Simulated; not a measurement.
# The cost of calculations on C15H7N5S5

C15H7N5S5 (SMILES c1csc(-c2cnc(-c3cnc(-c4cnc(-c5cncs5)s4)s3)s2)n1) has 32 atoms, and is taken here as neutral and with spin multiplicity 1. A run at the PBE0-D4/def2-TZVP level (847 basis functions) took 8.5 s, on one NVIDIA H100 GPU and 2 threads of an AMD EPYC 7R13 (Zen 3), building on an earlier run.

Neighbour distances: C–S 1.72 to 1.76 Å, C–N 1.30 to 1.36 Å, C–C 1.38 to 1.44 Å, C–H 1.09 Å. Single points, run with an electronic-structure code. Settings: def2-TZVP (847 functions); no search from other starts; density fitting; started from an earlier run. Hardware for each run: one NVIDIA H100 GPU and 2 threads of an AMD EPYC 7R13 (Zen 3).

| Method | Energy (hartree) | HOMO–LUMO gap (eV) | Dipole (D) | Wall time | Notes |
| --- | --- | --- | --- | --- | --- |
| PBE-D4 | −2839.13457 | 1.71 | – | 4.1 s |  |
| r²SCAN-D4 | −2840.34475 | 1.84 | 4.31 | 7.0 s | also forces |
| PBE0-D4 | −2839.28293 | 3.03 | 4.48 | 8.5 s | also forces |

No ratio to PBE-D4 is drawn for r²SCAN-D4 or PBE0-D4, since the runs differ in settings.

The PBE0-D4 run was launched with `dft run in.yaml --threads 2 --pin off --events-out ev --progress --plain --max-ram 22528MiB --backend cuda --devices 0, --max-vram 18GiB`.

Times are wall-clock times, each measured once on a shared host, where other jobs can slow it. Other jobs may have used the GPU too. The program was a development build of December 2026, and later builds may differ in speed. Results belong to these settings; their convergence is not shown here.
